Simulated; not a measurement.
# Timings for CH3ClSi3: HF and r²SCAN

CH3ClSi3 has 8 atoms, and is taken here as neutral and with spin multiplicity 1. A run at the r²SCAN-D4/def2-SVP level (101 basis functions) finished in 2.5 s, on 2 threads of an Arm Neoverse V1. Every run below took under ten seconds.

Neighbour distances include: Si–Cl 2.14 Å, Si–Si 2.33 to 2.44 Å, Si–C 1.81 to 1.84 Å, Si–H 1.48 to 1.49 Å. Single points, run with an electronic-structure code. Each run used 2 threads of an Arm Neoverse V1.
- r²SCAN-D4 (def2-SVP, 101 functions; no search from other starts): 2.5 s; energy −1367.95765 hartree
- HF (STO-3G, 44 functions): 0.22 s; energy −1350.45228 hartree

No ratio is drawn from the two times, since the runs differ in settings.

The r²SCAN-D4/def2-SVP run was launched with `dft run input.yaml --threads 2 --pin off --max-ram 4350MiB --events-out events.jsonl --progress --plain --runs-dir runs`.

Times are wall-clock times, each measured once on a shared host, where other jobs can slow it. The times of the program are those of a development build of December 2026. Unless noted, its times include a search for a lower state from other starts. Results belong to these settings; their convergence is not shown here.
